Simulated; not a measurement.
# What HF and r²SCAN cost for C2H7AlB

C2H7AlB has 11 atoms, and is taken here as neutral and with spin multiplicity 2. A run at the r²SCAN-D4/def2-SVP level (95 basis functions) finished in 3.0 s, on 2 threads of an Intel Xeon Platinum 8488C (Sapphire Rapids). Every run below took under ten seconds.

Neighbour distances include: Al–C 2.31 Å, Al–B 2.08 Å, C–C 1.51 Å, B–C 1.46 Å. Single points, computed with an electronic-structure code. Settings: unrestricted. Hardware for each run: 2 threads of an Intel Xeon Platinum 8488C (Sapphire Rapids).
- r²SCAN-D4 (def2-SVP, 95 functions; no search from other starts): 3.0 s; energy −347.35414 hartree
- HF (STO-3G, 31 functions): 0.22 s; energy −342.15356 hartree

No ratio is drawn from the two times, since the runs differ in settings.

The r²SCAN-D4/def2-SVP run was launched with `dft run input.yaml --threads 2 --pin off --max-ram 4350MiB --events-out events.jsonl --progress --plain --runs-dir runs`.

Times are wall-clock times, each measured once on a shared host, where other jobs can slow it. The times of the program are those of a development build of December 2026. Unless noted, its times include a search for a lower state from other starts. The results hold for the settings shown, and need not be converged.
